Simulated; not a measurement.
# How long does CCSD(T) take for C2H3AlB?

C2H3AlB (SMILES [AlH2][C]1=[C]B1) has 7 atoms, and is taken here as neutral and with spin multiplicity 2. A run at the CCSD(T)/def2-TZVPP level (177 basis functions) finished in 88 s, on 2 threads of an Arm Neoverse V1. Every run below took under five minutes.

Neighbour distances include: Al–C 1.92 Å, C–C 1.32 Å, B–C 1.46 to 1.55 Å, Al–H 1.58 Å. Single points, computed with an electronic-structure code. Settings: def2-TZVPP (177 functions); unrestricted. Each one ran with 2 threads of an Arm Neoverse V1.
- PBE-D4: 2.8 s; energy −344.91472 hartree
- r²SCAN-D4: 8.0 s; energy −345.10647 hartree
- B3LYP-D4: 4.3 s; energy −345.23633 hartree
- PBE0-D4: 4.0 s; energy −344.94954 hartree
- ωB97M-V: 14 s; energy −345.13449 hartree
- CCSD(T) (8 frozen orbitals): 88 s; energy −344.51152 hartree, correlation energy −0.50432 hartree

No ratio to PBE-D4 is drawn for the higher levels, because of different settings or searches for a lower state.

The CCSD(T) run was launched with `dft run in.yaml --threads 2 --pin off --events-out ev --progress --plain --max-ram 4352MiB`.

Each time is the wall time of a single run on a host shared with other jobs, which makes it rough. The times of the program are those of a development build of December 2026. Unless noted, its times include a search for a lower state from other starts. Results belong to these settings; their convergence is not shown here.
